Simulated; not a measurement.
# Al4Te4Cl4: results and run times by method

Al4Te4Cl4 has 12 atoms, and is taken here as neutral and with spin multiplicity 3, which need not be its ground state. A run at the PBE0-D4/def2-SVP level (248 basis functions) needed 2.5 min, on 4 threads of an Arm Neoverse V2. Every run below took under five minutes.

Neighbour distances: Al–Te 2.68 Å, Al–Cl 2.12 Å. Single points, computed with an electronic-structure code. Settings: def2-SVP (248 functions); unrestricted; no search from other starts; core potential. Each run used 4 threads of an Arm Neoverse V2.

| Method | Energy (hartree) | Wall time | Notes |
| --- | --- | --- | --- |
| PBE-D4 | −3881.01330 | 93 s | started from an earlier run |
| r²SCAN-D4 | −3882.51776 | 3.8 min | started from an earlier run |
| PBE0-D4 | −3881.32381 | 2.5 min |  |

No ratio to PBE-D4 is drawn for r²SCAN-D4 or PBE0-D4, because of different settings or a start from an earlier run.

The PBE0-D4 run was launched with `dft run in.yaml --threads 4 --pin off --events-out ev --progress --plain --max-ram 6963MiB`.

Times are wall-clock times, each measured once on a host shared with other jobs, which makes it rough. The times of the program are those of a development build of December 2026. The results hold for the settings shown, and need not be converged.
